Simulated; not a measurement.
# Ba2ZrSnO6 at 2 levels of theory: results, times and hardware

The system is a periodic cell of composition Ba2ZrSnO6. A run at the HSE06+SOC level (40 atoms, 1×1×1 k mesh) needed 11 min, on 7 threads of an Arm Neoverse V2.

Starting cell: 40 atoms, edges of 8.303 Å, angles of 90°, 14.31 Å³ per atom. Relaxation of the atoms and part of the cell, run with an electronic-structure code. Further output: populations. Settings: plane waves to 420 eV with PAW; a 1×1×1 shifted k mesh; no spin polarisation; symmetry off. PBEsol took 26 s on 7 threads of an Arm Neoverse V2. Result: relaxed volume 14.28 Å³/atom, gap 4.92 eV.

Another cell: 40 atoms, edges of 8.297 Å, angles of 90°, 14.28 Å³ per atom. Single point with forces, populations and analysis of states, run with an electronic-structure code. Settings: plane waves to 420 eV with PAW; a 1×1×1 k mesh; noncollinear spin. HSE06+SOC took 11 min on 7 threads of an Arm Neoverse V2. Result: gap 5.97 eV, largest force 0.420 eV/Å.

The HSE06+SOC run was launched with `dft run in.yaml --threads 7 --pin off --max-ram 13300MiB --runs-dir r --events-out ev --progress --plain`.

Times are wall-clock times, each measured once on a host shared with other jobs, which makes it rough. The program was a development build of December 2026, and later builds may differ in speed. With spin, its times can include a search for a lower state. Gaps are read on the k mesh, which can miss the band edges. The 1×1×1 mesh is coarse, and a denser one would cost more. The results hold for the settings shown, and need not be converged.
